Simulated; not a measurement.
# What PBE and RPA@PBE cost for Ga3H3S3Br6

Ga3H3S3Br6 has 15 atoms, and is taken here as neutral and with spin multiplicity 1. A run at the RPA@PBE/def2-TZVP level (561 basis functions) needed 19 s, on one NVIDIA H100 GPU and 2 threads of an AMD EPYC 7R13 (Zen 3), building on an earlier run. Every run below took under a minute.

Neighbour distances: Ga–Br 2.28 to 2.31 Å, Ga–S 2.35 to 2.40 Å, S–H 1.36 to 1.37 Å. Single points, computed with an electronic-structure code. Settings: no search from other starts.
- PBE-D4 (def2-TZVP, 561 functions; density fitting; started from an earlier run): 13 s on one NVIDIA H100 GPU and 2 threads of an AMD EPYC 7R13 (Zen 3); energy −22412.79843 hartree, HOMO–LUMO gap 4.06 eV
- r²SCAN-D4 (def2-TZVP, 561 functions; density fitting; started from an earlier run): 18 s on one NVIDIA H100 GPU and 2 threads of an AMD EPYC 7R13 (Zen 3); energy −22416.29728 hartree, HOMO–LUMO gap 4.61 eV
- HF (STO-3G, 192 functions): 20 s on 2 threads of an AMD EPYC 7R13 (Zen 3); energy −22152.56486 hartree, HOMO–LUMO gap 13.31 eV
- PBE0-D4 (def2-SVP, 357 functions; started from an earlier run): 13 s on one NVIDIA H100 GPU and 2 threads of an AMD EPYC 7R13 (Zen 3); energy −22410.53696 hartree, HOMO–LUMO gap 6.20 eV
- MP2 (def2-TZVP, 561 functions; 96 frozen orbitals; started from an earlier run): 18 s on one NVIDIA H100 GPU and 2 threads of an AMD EPYC 7R13 (Zen 3); energy −22402.03139 hartree, correlation energy −2.85057 hartree
- RPA@PBE (def2-TZVP, 561 functions; 96 frozen orbitals; started from an earlier run): 19 s on one NVIDIA H100 GPU and 2 threads of an AMD EPYC 7R13 (Zen 3); energy −22403.23788 hartree, correlation energy −4.28883 hartree

No ratio to PBE-D4/def2-TZVP is drawn for the higher levels, because of different settings or a start from an earlier run. A busy host probably lengthened the runs of PBE-D4/def2-TZVP and r²SCAN-D4/def2-TZVP.

The RPA@PBE/def2-TZVP run was launched with `dft run in.yaml --threads 2 --pin off --events-out ev --progress --plain --max-ram 32768MiB --backend cuda --devices 0, --max-vram 18GiB`.

Times are wall-clock times, each measured once on a host shared with other jobs, which makes it rough. Other jobs may have used the GPU too. The program was a development build of December 2026, and later builds may differ in speed. The results hold for the settings shown, and need not be converged.
